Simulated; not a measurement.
# The cost of calculations on C6H11O

C6H11O (SMILES COC=C[C+](C)C) has 18 atoms, and is taken here with a charge of +1 and with spin multiplicity 1. A run at the CCSD(T)/def2-SVP level (153 basis functions) took 40 s, on 4 threads of an Arm Neoverse V1. Every run below took under a minute.

Neighbour distances: C–O 1.29 to 1.45 Å, C–C 1.39 to 1.49 Å, C–H 1.09 to 1.11 Å. Single points, computed with an electronic-structure code. Hardware for each run: 4 threads of an Arm Neoverse V1.
- MP2 (def2-TZVPP, 371 functions; 7 frozen orbitals): 9.6 s; energy −309.54643 hartree, correlation energy −1.21201 hartree
- CCSD(T) (def2-SVP, 153 functions; 7 frozen orbitals): 40 s; energy −309.08860 hartree, correlation energy −1.09988 hartree

No ratio is drawn from the two times, since the runs differ in settings.

Another geometry was used too. Neighbour distances: C–O 1.28 to 1.42 Å, C–C 1.39 to 1.47 Å, C–H 1.08 to 1.09 Å. Single point, computed with an electronic-structure code. Settings: def2-SVP (153 functions); no search from other starts. r²SCAN-D4 took 1.7 s on 4 threads of an Arm Neoverse V1. Result: energy −309.78704 hartree.

The CCSD(T)/def2-SVP run was launched with `dft run input.yaml --threads 4 --pin off --max-ram 7830MiB --events-out events.jsonl --progress --plain --runs-dir runs`.

Each time is the wall time of a single run on a host shared with other jobs, which makes it rough. The program was a development build of December 2026, and later builds may differ in speed. Unless noted, its times include a search for a lower state from other starts. Results belong to these settings; their convergence is not shown here.
